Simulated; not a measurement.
C3H5NS at 8 levels of theory: results, times and hardware

C3H5NS (SMILES CC1N=C1S) has 10 atoms, and is taken here as neutral and with spin multiplicity 1. A run at the CCSD(T)/def2-TZVPP level (236 basis functions) took 2.0 min, on 4 threads of an Arm Neoverse V1. Every run below took under five minutes.

Neighbour distances include: C–S 1.71 Å, C–N 1.26 to 1.52 Å, C–C 1.44 to 1.50 Å, S–H 1.35 Å. Single points, run with an electronic-structure code. Hardware for each run: 4 threads of an Arm Neoverse V1.

Method     Basis                       Energy (hartree)  Correlation energy (hartree)  HOMO–LUMO gap (eV)  Dipole (D)  Wall time  Notes
PBE-D4     def2-TZVPP (236 functions)  −569.90410        –                             4.97                1.58        2.5 s      also forces
r²SCAN-D4  def2-TZVPP (236 functions)  −570.15610        –                             5.38                1.60        4.9 s      also forces
PBE0-D4    def2-TZVPP (236 functions)  −569.94481        –                             7.18                –           2.8 s
ωB97M-V    def2-TZVPP (236 functions)  −570.18695        –                             11.57               1.66        11 s       also forces
ωB97X-V    def2-TZVPP (236 functions)  −570.16975        –                             11.77               –           7.5 s
B2PLYP     def2-TZVPP (236 functions)  −570.00510        –                             –                   –           5.5 s      9 frozen orbitals
MP2        def2-QZVPP (448 functions)  −569.44345        −0.92799                      –                   –           21 s       9 frozen orbitals
CCSD(T)    def2-TZVPP (236 functions)  −569.44303        −0.94640                      –                   –           2.0 min    9 frozen orbitals

At the same numerical settings on the same kind of machine, r²SCAN-D4/def2-TZVPP took about 2.0 times as long as PBE-D4/def2-TZVPP, and ωB97M-V/def2-TZVPP about 4.3 times. No ratio to PBE-D4/def2-TZVPP is drawn for the other higher levels, since the runs differ in settings.

The CCSD(T)/def2-TZVPP run was launched with:
    dft run in.yaml --threads 4 --pin off --events-out ev --progress --plain --max-ram 10444MiB

Times are wall-clock times, each measured once on a host shared with other jobs, which makes it rough. The program was a development build of December 2026, and later builds may differ in speed. Unless noted, its times include a search for a lower state from other starts. Results belong to these settings; their convergence is not shown here.
